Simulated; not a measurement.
# How long does PBE0 take for Li4Br3?

Li4Br3 has 7 atoms, and is taken here with a charge of +1 and with spin multiplicity 3, which need not be its ground state. A run at the PBE0-D4/def2-TZVP level (200 basis functions) needed 30 s, on 4 threads of an Arm Neoverse V1. Every run below took under a minute.

Neighbour distances: Li–Br 2.44 to 2.53 Å, Li–Li 3.08 Å. Single points, computed with an electronic-structure code. Settings: def2-TZVP (200 functions); unrestricted; no search from other starts. Each one ran with 4 threads of an Arm Neoverse V1.

| Method | Energy (hartree) | Wall time | Notes |
| --- | --- | --- | --- |
| PBE-D4 | −7751.28282 | 23 s | started from an earlier run |
| r²SCAN-D4 | −7752.46403 | 53 s | started from an earlier run |
| PBE0-D4 | −7751.55297 | 30 s |  |

No ratio to PBE-D4 is drawn for r²SCAN-D4 or PBE0-D4, because of different settings or a start from an earlier run.

The PBE0-D4 run was launched with `dft run in.yaml --threads 4 --pin off --events-out ev --progress --plain --max-ram 3916MiB`.

Each time is the wall time of a single run on a host shared with other jobs, which makes it rough. The times of the program are those of a development build of December 2026. The results hold for the settings shown, and need not be converged.
